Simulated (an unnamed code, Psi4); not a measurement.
How long does CCSD take for GeHF2?

GeHF2 has 4 atoms, and is taken here with a charge of −1 and with spin multiplicity 1. A run at the CCSD/aug-cc-pVDZ level (91 basis functions) finished in 56 s in Psi4, on 1 thread of an AMD EPYC 7R43 (Zen 3).

Neighbour distances: Ge–F 1.73 Å, Ge–H 1.56 Å. Single points, computed with Psi4 1.11. Settings: aug-cc-pVDZ (91 functions). Hardware for each run: 1 thread of an AMD EPYC 7R43 (Zen 3).

Method     Energy (hartree)  Correlation energy (hartree)  HOMO–LUMO gap (eV)  Wall time  Notes
CAM-B3LYP  −2277.46492       –                             5.15                1.9 min    also forces
ωB97X      −2277.38367       –                             6.81                2.0 min    also forces
CCSD       −2275.45576       −0.55752                      –                   56 s       11 frozen orbitals

No ratio to CAM-B3LYP is drawn for CCSD, since the runs differ in settings.

The geometry is the same as above. Single point, run with the unnamed code. Settings: aug-cc-pVDZ (91 functions). SC-NEVPT2(8,7) result: energy −2275.41557 hartree.

The CCSD run was launched with:
    python f2geh.py

Times are wall-clock times, each measured once on a host shared with other jobs, which makes it rough. The results hold for the settings shown, and need not be converged.
